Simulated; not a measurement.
# AlN2: results and run times by method

AlN2 has 3 atoms, and is taken here with a charge of +1 and with spin multiplicity 1. A run at the CCSDT(Q)/cc-pVDZ level (46 basis functions) needed 62 s, on 1 thread of an Intel Xeon 6975P-C (Granite Rapids).

Neighbour distances: Al–N 1.74 to 1.87 Å. Single points, run with an electronic-structure code. Settings: unrestricted.

| Method | Basis | Energy (hartree) | Correlation energy (hartree) | Wall time | Hardware | Notes |
| --- | --- | --- | --- | --- | --- | --- |
| PBE | cc-pVDZ (46 functions) | −351.10990 | – | 3.2 s | 1 thread, Intel Xeon 6975P-C (Granite Rapids) |  |
| r²SCAN | cc-pVDZ (46 functions) | −351.29268 | – | 7.0 s | 1 thread, Intel Xeon 6975P-C (Granite Rapids) | also forces |
| HF | cc-pVDZ (46 functions) | −350.39776 | – | 1.5 s | 1 thread, Intel Xeon 6975P-C (Granite Rapids) |  |
| B3LYP | cc-pVDZ (46 functions) | −351.39535 | – | 3.2 s | 1 thread, Intel Xeon 6975P-C (Granite Rapids) |  |
| PBE0 | cc-pVDZ (46 functions) | −351.13783 | – | 4.1 s | 1 thread, Intel Xeon 6975P-C (Granite Rapids) | also forces |
| r²SCAN0 | cc-pVDZ (46 functions) | −351.27808 | – | 7.0 s | 1 thread, Intel Xeon 6975P-C (Granite Rapids) |  |
| B2PLYP | cc-pVDZ (46 functions) | −351.16454 | – | 4.8 s | 1 thread, Intel Xeon 6975P-C (Granite Rapids) | 7 frozen orbitals |
| MP2 | def2-mTZVP (60 functions) | −350.66731 | −0.23833 | 4.1 s | 1 thread, Intel Xeon 6975P-C (Granite Rapids) | 7 frozen orbitals; also forces |
| RPA@PBE | cc-pVDZ (46 functions) | −350.80907 | −0.44668 | 6.0 s | 1 thread, Intel Xeon 6975P-C (Granite Rapids) | 7 frozen orbitals |
| CCSD(T) | cc-pVDZ (46 functions) | −350.66930 | −0.27154 | 9.0 s | 1 thread, Intel Xeon 6975P-C (Granite Rapids) | 7 frozen orbitals; also forces |
| CCSD(T) | cc-pVTZ (94 functions) | −350.78122 | −0.33892 | 15 s | 1 × NVIDIA H100 + 2 threads, AMD EPYC 7R13 (Zen 3) | 7 frozen orbitals; also forces |
| CCSDT | 6-31G (31 functions) | −350.47843 | −0.16214 | 52 s | 1 thread, Intel Xeon 6975P-C (Granite Rapids) | 7 frozen orbitals; also forces |
| CCSDT(Q) | cc-pVDZ (46 functions) | −350.67218 | −0.27441 | 62 s | 1 thread, Intel Xeon 6975P-C (Granite Rapids) | 7 frozen orbitals |

No ratio to PBE/cc-pVDZ is drawn for the higher levels, because of different hardware or settings or searches for a lower state. ⟨S²⟩ of the unrestricted determinant reaches 2.19, against 0.00 for a pure spin state. CCSDT(Q)/cc-pVDZ lies 2.88 millihartree below CCSD(T)/cc-pVDZ.

The CCSDT(Q)/cc-pVDZ run was launched with `dft run in.yaml --threads 1 --pin off --events-out ev --progress --plain --max-ram 2393MiB`.

Each time is the wall time of a single run on a host shared with other jobs, which makes it rough. Other jobs may have used the GPU too. The program was a development build of December 2026, and later builds may differ in speed. Unless noted, its times include a search for a lower state from other starts. The results hold for the settings shown, and need not be converged.
